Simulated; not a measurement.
# What PBE and PBE0 cost for C8H15IN2

C8H15IN2 (SMILES CCCCn1cc[n+](C)c1.[I-]) has 26 atoms, and is taken here as neutral and with spin multiplicity 3, which need not be its ground state. A run at the PBE0-D4/def2-TZVP level (450 basis functions) needed 64 s, on 4 threads of an Arm Neoverse V2. Every run below took under five minutes.

Neighbour distances: C–N 1.36 to 1.46 Å, C–C 1.37 to 1.53 Å, C–H 1.09 to 1.12 Å. No bond of normal length joins C8H15N2 and I, which come within 2.90 Å. Single points, computed with an electronic-structure code. Settings: def2-TZVP (450 functions); unrestricted; no search from other starts; core potential. Each run used 4 threads of an Arm Neoverse V2.

| Method | Energy (hartree) | Wall time | Notes |
| --- | --- | --- | --- |
| PBE-D4 | −720.59614 | 21 s | started from an earlier run |
| PBE0-D4 | −720.66417 | 64 s |  |

No ratio is drawn from the two times, since the runs differ in settings.

The PBE0-D4 run was launched with `dft run in.yaml --threads 4 --pin off --events-out ev --progress --plain --max-ram 6963MiB`.

Times are wall-clock times, each measured once on a shared host, where other jobs can slow it. The program was a development build of December 2026, and later builds may differ in speed. Results belong to these settings; their convergence is not shown here.
